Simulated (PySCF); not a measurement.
Timings for C2H3Cl3: BP86 and ωB97X

C2H3Cl3 (SMILES C[C](Cl)Cl.[Cl-]) has 8 atoms, and is taken here with a charge of −1 and with spin multiplicity 2. A run at the ωB97X-D3(BJ)/ma-def2-TZVP level (211 basis functions) finished in 19 s in PySCF, on 1 thread of an Arm Neoverse V2. Every run below took under a minute.

Neighbour distances: C–Cl 1.75 Å, C–C 1.48 Å, C–H 1.10 to 1.11 Å. No bond of normal length joins C2H3Cl2 and Cl, which come within 2.89 Å. Single points, computed with PySCF 2.14.0 (with in-house routines). Settings: unrestricted; density fitting. Each run used 1 thread of an Arm Neoverse V2.

Method        Basis                         Energy (hartree)  Wall time
BP86-D3(BJ)   def2-SV(P) (88 functions)     −1458.26048       6.2 s
ωB97X-D3(BJ)  ma-def2-TZVP (211 functions)  −1458.77354       19 s

No cost ratio is given, since the runs differ in settings. The highest filled level lies above zero in at least one run, where the extra charge is then held only by the finite basis.

Each time is the wall time of a single run on a host shared with other jobs, which makes it rough. Results belong to these settings; their convergence is not shown here.
